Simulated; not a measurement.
# Timings for C6H7NOS: r²SCAN, CCSD(T) and more

C6H7NOS (SMILES C=Cc1ncsc1OC) has 16 atoms, and is taken here as neutral and with spin multiplicity 1. A run at the CCSD(T)/def2-SVP level (165 basis functions) took 3.1 min, on 2 threads of an Intel Xeon at 2.5 GHz (Skylake/Cascade Lake).

Neighbour distances include: C–S 1.76 Å, C–O 1.34 to 1.41 Å, C–N 1.29 to 1.38 Å, C–C 1.34 to 1.46 Å. Single points, computed with an electronic-structure code. Each run used 2 threads of an Intel Xeon at 2.5 GHz (Skylake/Cascade Lake).
- MP2 (def2-TZVPP, 388 functions; 13 frozen orbitals): 69 s; energy −759.78438 hartree, correlation energy −1.57130 hartree
- CCSD(T) (def2-SVP, 165 functions; 13 frozen orbitals): 3.1 min; energy −759.04459 hartree, correlation energy −1.38163 hartree

No cost ratio is given, since the runs differ in settings.

Another geometry was used too. Neighbour distances include: C–S 1.74 to 1.75 Å, C–O 1.34 to 1.41 Å, C–N 1.27 to 1.36 Å, C–C 1.33 to 1.45 Å. Single point, computed with an electronic-structure code. Settings: def2-SVP (165 functions); no search from other starts. r²SCAN-D4 took 6.9 s on 2 threads of an Intel Xeon at 2.5 GHz (Skylake/Cascade Lake). Result: energy −760.34950 hartree, HOMO–LUMO gap 3.74 eV.

The CCSD(T)/def2-SVP run was launched with `dft run input.yaml --threads 2 --pin off --max-ram 5220MiB --events-out events.jsonl --progress --plain --runs-dir runs`.

Times are wall-clock times, each measured once on a shared host, where other jobs can slow it. The times of the program are those of a development build of December 2026. Unless noted, its times include a search for a lower state from other starts. The results hold for the settings shown, and need not be converged.
